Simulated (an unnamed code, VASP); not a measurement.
# How long does r²SCAN take for CoN?

The system is a crystal of composition CoN. A relaxation of cell and atoms at the r²SCAN level (2 atoms, 18×18×18 k mesh) needed 2.2 min in the unnamed code, on 1 thread of an Intel Xeon at 2.5 GHz (Skylake/Cascade Lake).

Starting cell: 2 atoms, space group Fm-3m, edges of 2.811 Å, angles of 60°, 7.85 Å³ per atom. Relaxation of cell and atoms, run with the unnamed code. Settings: plane waves to 500 eV with PAW; an 18×18×18 k mesh; no spin polarisation. r²SCAN took 2.2 min on 1 thread of an Intel Xeon at 2.5 GHz (Skylake/Cascade Lake). Result: relaxed volume 7.85 Å³/atom, no gap.

Another cell: 4 atoms, space group Fm-3m, edges of 2.860, 2.860 and 4.045 Å, angles of 90°, 8.27 Å³ per atom. Single point with populations, run with VASP 6.6.1. Settings: plane waves to 520 eV with PAW (Co, N); a 6×6×5 k mesh; spin-polarised; PBE+U (U = 1.72 eV on Co) with 1 MPI rank on an Intel Xeon Platinum 8488C (Sapphire Rapids). Result: no gap, pressure −11.0 GPa.

The r²SCAN run was launched with `dft run input.yaml --threads 1 --pin off --max-ram 2560MiB --backend cpu --events-out ev --progress --plain --runs-dir out`.

Each time is the wall time of a single run on a shared host, where other jobs can slow it. The unnamed code was a development build of December 2026, and later builds may differ in speed. Results belong to these settings; their convergence is not shown here.
